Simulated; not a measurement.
# How long does CCSD(T) take for C6H6F2Si?

C6H6F2Si (SMILES Fc1ccc([SiH3])cc1F) has 15 atoms, and is taken here as neutral and with spin multiplicity 1. A run at the CCSD(T)/def2-SVP level (160 basis functions) needed 79 s, on 4 threads of an Arm Neoverse V1. Every run below took under five minutes.

Neighbour distances include: Si–C 1.89 Å, C–F 1.33 to 1.34 Å, C–C 1.39 to 1.41 Å, Si–H 1.49 Å. Single points, run with an electronic-structure code. Hardware for each run: 4 threads of an Arm Neoverse V1.

| Method | Basis | Energy (hartree) | Correlation energy (hartree) | Wall time | Notes |
| --- | --- | --- | --- | --- | --- |
| MP2 | def2-TZVPP (374 functions) | −720.22411 | −1.55036 | 24 s | 13 frozen orbitals |
| CCSD(T) | def2-SVP (160 functions) | −719.40216 | −1.33288 | 79 s | 13 frozen orbitals |

No cost ratio is given, since the runs differ in settings.

Another geometry was used too. Neighbour distances include: Si–C 1.89 Å, C–F 1.34 to 1.35 Å, C–C 1.38 to 1.39 Å, Si–H 1.46 Å. Single point, computed with an electronic-structure code. Settings: def2-SVP (160 functions); no search from other starts. r²SCAN-D4 took 3.3 s on 4 threads of an Arm Neoverse V1. Result: energy −720.74974 hartree.

The CCSD(T)/def2-SVP run was launched with `dft run input.yaml --threads 4 --pin off --max-ram 7830MiB --events-out events.jsonl --progress --plain --runs-dir runs`.

Times are wall-clock times, each measured once on a host shared with other jobs, which makes it rough. The times of the program are those of a development build of December 2026. Unless noted, its times include a search for a lower state from other starts. The results hold for the settings shown, and need not be converged.
